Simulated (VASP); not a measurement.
# CsUAgS3 at 2 levels of theory: results, times and hardware

The system is a crystal of composition CsUAgS3. A run at the r²SCAN level (12 atoms, 6×6×4 k mesh) took 1.9 h in VASP, with 4 MPI ranks on an Intel Xeon Platinum 8375C (Ice Lake).

Cell: 12 atoms, space group Cmcm, edges of 8.126, 8.126 and 10.573 Å, angles of 90°, 90° and 150.4°, 28.73 Å³ per atom. Single point with forces, stress and populations, computed with VASP 6.6.1. Settings: plane waves to 500 eV with PAW (Ag, Cs_sv, S, U); a 6×6×2 k mesh; spin-polarised. PBE took 16 min with 4 MPI ranks on an Intel Xeon Platinum 8488C (Sapphire Rapids). Result: no gap, pressure −0.4 GPa, largest force 0.024 eV/Å, net moment 4.00 μB.

A busy host probably lengthened the run of PBE.

Another cell: 12 atoms, space group Cmcm, edges of 7.942, 7.942 and 10.567 Å, angles of 90°, 90° and 149.6°, 28.11 Å³ per atom. Single point with forces, stress and fields on a grid, run with VASP 6.6.1. Settings: plane waves to 800 eV with PAW (Ag, Cs_sv, S, U); a 6×6×4 k mesh; no spin polarisation. r²SCAN took 1.9 h with 4 MPI ranks on an Intel Xeon Platinum 8375C (Ice Lake). Result: no gap, pressure −1.0 GPa, largest force 0.164 eV/Å.

The time of r²SCAN includes a first step with PBE, which took 28 min.

Each step of the r²SCAN run was launched with `mpirun -np 4 vasp_std > vasp.out`.

Times are wall-clock times, each measured once on a shared host, where other jobs can slow it. Some runs may not have reached the lowest state. Results belong to these settings; their convergence is not shown here.
